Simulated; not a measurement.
# What PBE and CCSD(T) cost for CH7BOSe

CH7BOSe has 11 atoms, and is taken here as neutral and with spin multiplicity 1. A run at the CCSD(T)/def2-TZVPP level (239 basis functions) finished in 21 s, on 8 threads of an Intel Xeon 6975P-C (Granite Rapids). Every run below took under a minute.

Neighbour distances include: B–Se 2.28 Å, C–O 1.42 Å, B–O 1.49 Å, Se–H 1.47 to 1.65 Å. The geometry comes from a search for a transition state. Single points, run with an electronic-structure code. Hardware for each run: 8 threads of an Intel Xeon 6975P-C (Granite Rapids).

| Method | Basis | Energy (hartree) | Correlation energy (hartree) | HOMO–LUMO gap (eV) | Wall time | Notes |
| --- | --- | --- | --- | --- | --- | --- |
| LDA | def2-TZVPP (239 functions) | −2539.33049 | – | – | 0.50 s |  |
| PBE-D4 | def2-TZVPP (239 functions) | −2543.44278 | – | – | 0.70 s |  |
| B97M-V | def2-TZVPP (239 functions) | −2543.52459 | – | – | 2.5 s |  |
| r²SCAN-D4 | def2-TZVPP (239 functions) | −2543.88952 | – | – | 1.2 s |  |
| HF | STO-3G (40 functions) | −2513.21285 | – | – | 0.15 s |  |
| B3LYP-D4 | def2-TZVPP (239 functions) | −2544.03934 | – | – | 0.95 s |  |
| PBE0-D4 | def2-TZVPP (239 functions) | −2543.53146 | – | 7.44 | 1.0 s |  |
| ωB97M-V | def2-TZVPP (239 functions) | −2543.76651 | – | – | 2.3 s |  |
| PBE-QIDH | def2-TZVPP (239 functions) | −2543.18872 | – | – | 1.9 s | 12 frozen orbitals |
| MP2 | def2-QZVPP (470 functions) | −2542.58553 | −1.18647 | – | 8.5 s | 12 frozen orbitals |
| RPA@PBE | def2-TZVPP (239 functions) | −2542.65571 | −1.36649 | – | 1.7 s | 12 frozen orbitals |
| CCSD(T) | def2-TZVPP (239 functions) | −2542.25681 | −0.91184 | – | 21 s | 12 frozen orbitals |

With matching settings and hardware, PBE-QIDH/def2-TZVPP took about 0.76 times as long as B97M-V/def2-TZVPP, RPA@PBE/def2-TZVPP about 0.68 times and CCSD(T)/def2-TZVPP about 8.4 times. A ratio under one can come from fewer iterations or a quieter host. No ratio to B97M-V/def2-TZVPP is drawn for B3LYP-D4/def2-TZVPP or MP2/def2-QZVPP, because of different settings or a very short run.

The CCSD(T)/def2-TZVPP run was launched with `dft run in.yaml --threads 8 --pin off --events-out ev --progress --plain --max-ram 19148MiB`.

Times are wall-clock times, each measured once on a shared host, where other jobs can slow it. The times of the program are those of a development build of December 2026. Unless noted, its times include a search for a lower state from other starts. The results hold for the settings shown, and need not be converged.
